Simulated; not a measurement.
# The cost of calculations on Al14B2O24

The system is a supercell of composition Al14B2O24. A run at the HSE06 level (40 atoms, 1×1×1 shifted k mesh) finished in 6.4 s, on one NVIDIA H100 GPU and 4 threads of an AMD EPYC 7R13 (Zen 3).

Cell: 40 atoms, edges of 5.139, 10.279 and 10.279 Å, angles of 55.3°, 8.56 Å³ per atom. Single points with forces, populations and analysis of states, run with an electronic-structure code. Settings: a 1×1×1 shifted k mesh; no spin polarisation; symmetry off.

| Method | Basis | Gap (eV) | Largest force (eV/Å) | Wall time | Hardware |
| --- | --- | --- | --- | --- | --- |
| r²SCAN | PAW, 500 eV | 5.80 | 0.225 | 11 s | 4 threads, AMD EPYC 7R13 (Zen 3) |
| HSE06 | PAW, 420 eV | 6.94 | 0.351 | 6.4 s | 1 × NVIDIA H100 + 4 threads, AMD EPYC 7R13 (Zen 3) |

No ratio is drawn from the two times, since the runs differ in hardware and settings.

The HSE06 run was launched with `dft run in.yaml --threads 4 --pin off --max-ram 42750MiB --runs-dir r --events-out ev --progress --plain --backend cuda --devices 0, --max-vram 37GiB`.

Times are wall-clock times, each measured once on a shared host, where other jobs can slow it. Other jobs may have used the GPU too. The times of the program are those of a development build of December 2026. Gaps lie between the cell's highest filled and lowest empty level on the k mesh. The 1×1×1 mesh is coarse, and a denser one would cost more. Results belong to these settings; their convergence is not shown here.
